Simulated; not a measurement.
The cost of calculations on CH9BN2Si

CH9BN2Si (SMILES C[SiH2]B(N)N) has 14 atoms, and is taken here as neutral and with spin multiplicity 1. A run at the CCSD(T)/def2-SVP level (119 basis functions) finished in 21 s, on 2 threads of an Intel Xeon at 2.7 GHz. Every run below took under a minute.

Neighbour distances include: Si–C 1.90 Å, B–Si 2.03 Å, B–N 1.42 Å, Si–H 1.50 Å. Single points, run with an electronic-structure code. Each one ran with 2 threads of an Intel Xeon at 2.7 GHz.

Method   Basis                       Energy (hartree)  Correlation energy (hartree)  Wall time  Notes
MP2      def2-TZVPP (292 functions)  −466.63263        −0.83599                      13 s       9 frozen orbitals
CCSD(T)  def2-SVP (119 functions)    −466.24960        −0.75807                      21 s       9 frozen orbitals

No cost ratio is given, since the runs differ in settings.

Another geometry was used too. Neighbour distances include: Si–C 1.91 Å, B–Si 1.97 Å, B–N 1.41 Å, Si–H 1.48 Å. Single point, computed with an electronic-structure code. Settings: def2-SVP (119 functions); no search from other starts. r²SCAN-D4 took 2.6 s on 2 threads of an Intel Xeon at 2.7 GHz. Result: energy −467.09787 hartree.

The CCSD(T)/def2-SVP run was launched with:
    dft run input.yaml --threads 2 --pin off --max-ram 4350MiB --events-out events.jsonl --progress --plain --runs-dir runs

Each time is the wall time of a single run on a shared host, where other jobs can slow it. The program was a development build of December 2026, and later builds may differ in speed. Unless noted, its times include a search for a lower state from other starts. The results hold for the settings shown, and need not be converged.
